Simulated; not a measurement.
# Timings for C2H7FSi3: r²SCAN, CCSD(T) and more

C2H7FSi3 (SMILES C#C[SiH](F)[SiH2][SiH3]) has 13 atoms, and is taken here as neutral and with spin multiplicity 1. A run at the CCSD(T)/def2-SVP level (131 basis functions) took 17 s, on 2 threads of an Intel Xeon Platinum 8259CL (Cascade Lake). Every run below took under a minute.

Neighbour distances include: Si–Si 2.35 to 2.36 Å, Si–F 1.63 Å, Si–C 1.83 Å, C–C 1.22 Å. Single points, computed with an electronic-structure code. Each one ran with 2 threads of an Intel Xeon Platinum 8259CL (Cascade Lake).

| Method | Basis | Energy (hartree) | Correlation energy (hartree) | Wall time | Notes |
| --- | --- | --- | --- | --- | --- |
| MP2 | def2-TZVPP (317 functions) | −1047.07858 | −0.91673 | 17 s | 18 frozen orbitals |
| CCSD(T) | def2-SVP (131 functions) | −1046.45147 | −0.81991 | 17 s | 18 frozen orbitals |

No cost ratio is given, since the runs differ in settings.

Another geometry was used too. Neighbour distances include: Si–Si 2.31 to 2.32 Å, Si–F 1.62 Å, Si–C 1.85 Å, C–C 1.20 Å. Single point, run with an electronic-structure code. Settings: def2-SVP (131 functions); no search from other starts. r²SCAN-D4 took 2.8 s on 2 threads of an Intel Xeon Platinum 8259CL (Cascade Lake). Result: energy −1048.14236 hartree, HOMO–LUMO gap 5.45 eV.

The CCSD(T)/def2-SVP run was launched with `dft run input.yaml --threads 2 --pin off --max-ram 5220MiB --events-out events.jsonl --progress --plain --runs-dir runs`.

Each time is the wall time of a single run on a host shared with other jobs, which makes it rough. The program was a development build of December 2026, and later builds may differ in speed. Unless noted, its times include a search for a lower state from other starts. The results hold for the settings shown, and need not be converged.
